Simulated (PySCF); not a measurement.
CH5ClNNbO: results and run times by method

CH5ClNNbO (SMILES [CH3][Nb](=[NH])([OH])[Cl]) has 10 atoms, and is taken here as neutral and with spin multiplicity 1. A run at the CCSD(T)/STO-3G level (56 basis functions) needed 4.5 s in PySCF, on 1 thread of an Intel Xeon at 2.7 GHz.

Neighbour distances include: Nb–Cl 2.31 Å, Nb–O 1.90 Å, Nb–N 1.74 Å, Nb–C 2.14 Å. Single points, run with PySCF 2.14.0. Each run used 1 thread of an Intel Xeon at 2.7 GHz.

Method   Basis                     Energy (hartree)  Correlation energy (hartree)  HOMO–LUMO gap (eV)  Dipole (D)  Wall time  Notes
BLYP     def2-SVP (116 functions)  −688.05900        –                             3.90                1.44        94 s       core potential; also forces
HF       def2-SVP (116 functions)  −685.79169        –                             13.03               1.57        33 s       core potential; also forces
B3LYP    3-21G (86 functions)      −4366.17278       –                             5.29                2.26        72 s       also forces
PBE0     def2-SVP (116 functions)  −687.77689        –                             6.18                1.51        1.7 min    core potential; also forces
TPSSh    def2-SVP (116 functions)  −688.14926        –                             4.98                1.54        3.3 min    core potential; also forces
CCSD(T)  STO-3G (56 functions)     −4339.06825       −0.39175                      –                   –           4.5 s      22 frozen orbitals

On like hardware and at like settings, TPSSh/def2-SVP took about 2.1 times as long as BLYP/def2-SVP. No ratio to BLYP/def2-SVP is drawn for B3LYP/3-21G, PBE0/def2-SVP or CCSD(T)/STO-3G, because of different settings or possibly different loads on the hosts.

The CCSD(T)/STO-3G run was launched with:
    OMP_NUM_THREADS=1 python calc.py

Each time is the wall time of a single run on a shared host, where other jobs can slow it. The results hold for the settings shown, and need not be converged.
